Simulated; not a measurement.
# How long does r²SCAN50 take for C3H5FGe?

C3H5FGe has 10 atoms, and is taken here as neutral and with spin multiplicity 3, which need not be its ground state. A run at the r²SCAN50-D4/def2-mTZVPP level (142 basis functions) needed 7.0 s, on 4 threads of an Arm Neoverse V1. Every run below took under a minute.

Neighbour distances include: Ge–C 1.94 to 2.35 Å, C–F 1.34 Å, C–C 1.34 to 1.50 Å, Ge–H 1.54 Å. Single points, run with an electronic-structure code. Settings: unrestricted. Hardware for each run: 4 threads of an Arm Neoverse V1.

| Method | Basis | Energy (hartree) | Dipole (D) | Wall time | Notes |
| --- | --- | --- | --- | --- | --- |
| r²SCAN-D4 | def2-TZVPD (250 functions) | −2311.22186 | 1.48 | 15 s | scalar-relativistic; also forces |
| r²SCAN50-D4 | def2-mTZVPP (142 functions) | −2293.83998 | – | 7.0 s |  |

No ratio is drawn from the two times, since the runs differ in settings.

The r²SCAN50-D4/def2-mTZVPP run was launched with `dft run in.yaml --threads 4 --pin off --events-out ev --progress --plain --max-ram 10444MiB`.

Times are wall-clock times, each measured once on a shared host, where other jobs can slow it. The times of the program are those of a development build of December 2026. Unless noted, its times include a search for a lower state from other starts. Results belong to these settings; their convergence is not shown here.
